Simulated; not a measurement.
How long does r²SCAN take for RuIrSi3?

The system is a crystal of composition RuIrSi3. A run at the r²SCAN level (10 atoms, 12×12×4 k mesh) needed 67 s, on 1 thread of an AMD EPYC 7R43 (Zen 3).

Cell: 10 atoms, space group P6_3mc, edges of 3.740, 3.740 and 12.595 Å, angles of 90°, 90° and 120°, 15.26 Å³ per atom. Single points with forces and stress, computed with an electronic-structure code. Settings: no spin polarisation. Each one ran with 1 thread of an AMD EPYC 7R43 (Zen 3).

Method  Basis        k mesh   Gap (eV)  Pressure (GPa)  Largest force (eV/Å)  Wall time
PBE     PAW, 420 eV  6×6×2    none      −0.1            0.046                 8.1 s
r²SCAN  PAW, 500 eV  12×12×4  none      −3.6            0.130                 67 s

No cost ratio is given, since the runs differ in settings.

The r²SCAN run was launched with:
    dft run input.yaml --threads 1 --pin off --max-ram 2560MiB --backend cpu --events-out ev --progress --plain --runs-dir out

Times are wall-clock times, each measured once on a host shared with other jobs, which makes it rough. The times of the program are those of a development build of December 2026. The results hold for the settings shown, and need not be converged.
